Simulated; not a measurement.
# Timings for Ir3: PBE, RPA@PBE and more

Ir3 has 3 atoms, and is taken here as neutral and with spin multiplicity 6, which need not be its ground state. A run at the RPA@PBE/def2-TZVP level (120 basis functions) finished in 16 s, on 4 threads of an Arm Neoverse V2, building on an earlier run.

Neighbour distances: Ir–Ir 2.40 to 2.43 Å. Single points, run with an electronic-structure code. Settings: def2-TZVP (120 functions); unrestricted; core potential; started from an earlier run. Each run used 4 threads of an Arm Neoverse V2.

| Method | Energy (hartree) | Correlation energy (hartree) | Wall time | Notes |
| --- | --- | --- | --- | --- |
| PBE-D4 | −313.12702 | – | 8.0 s | no search from other starts |
| revPBE-D4 | −313.24752 | – | 13 s | no search from other starts |
| r²SCAN-D4 | −313.10776 | – | 18 s | no search from other starts |
| HF | −310.28671 | – | 9.0 s | no search from other starts |
| LC-ωPBE | −312.91180 | – | 14 s | no search from other starts |
| PBE0-D4 | −312.91108 | – | 11 s |  |
| PBE-QIDH | −312.37368 | – | 24 s | no frozen orbitals; no search from other starts |
| RPA@PBE | −311.91480 | −1.80241 | 16 s | no frozen orbitals; no search from other starts |

No ratio to PBE-D4 is drawn for the higher levels, because of different settings or a start from an earlier run. ⟨S²⟩ of the unrestricted determinant reaches 9.62, against 8.75 for a pure spin state.

The RPA@PBE run was launched with `dft run in.yaml --threads 4 --pin off --events-out ev --progress --plain --max-ram 3916MiB`.

Times are wall-clock times, each measured once on a host shared with other jobs, which makes it rough. The times of the program are those of a development build of December 2026. Unless noted, its times include a search for a lower state from other starts. The results hold for the settings shown, and need not be converged.
